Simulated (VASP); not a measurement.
# How long does r²SCAN take for LuSe2?

The system is a crystal of composition LuSe2. A run at the r²SCAN level (6 atoms, 4×4×2 k mesh) needed 6.5 min in VASP, with 1 MPI rank on an AMD EPYC (Zen 5).

Cell: 6 atoms, space group P4/nmm, edges of 4.006, 4.006 and 8.124 Å, angles of 90°, 21.72 Å³ per atom. Single points with forces and stress, run with VASP 6.6.1. Settings: no spin polarisation.

| Method | Basis | k mesh | Gap (eV) | Pressure (GPa) | Largest force (eV/Å) | Wall time | Hardware | Notes |
| --- | --- | --- | --- | --- | --- | --- | --- | --- |
| PBEsol | PAW (Lu, Se), 600 eV | 6×6×4 | none | −1.9 | 0.019 | 2.6 min | 1 MPI rank, Intel Xeon |  |
| r²SCAN | PAW (Lu, Se), 660 eV | 4×4×2 | none | 0.9 | 0.069 | 6.5 min | 1 MPI rank, AMD EPYC (Zen 5) | also fields on a grid |

No cost ratio is given, since the runs differ in hardware and settings. The time of r²SCAN includes a first step with PBE, which took 87 s.

Each step of the r²SCAN run was launched with `mpirun -np 1 vasp_std > vasp.out`.

Times are wall-clock times, each measured once on a shared host, where other jobs can slow it. Results belong to these settings; their convergence is not shown here.
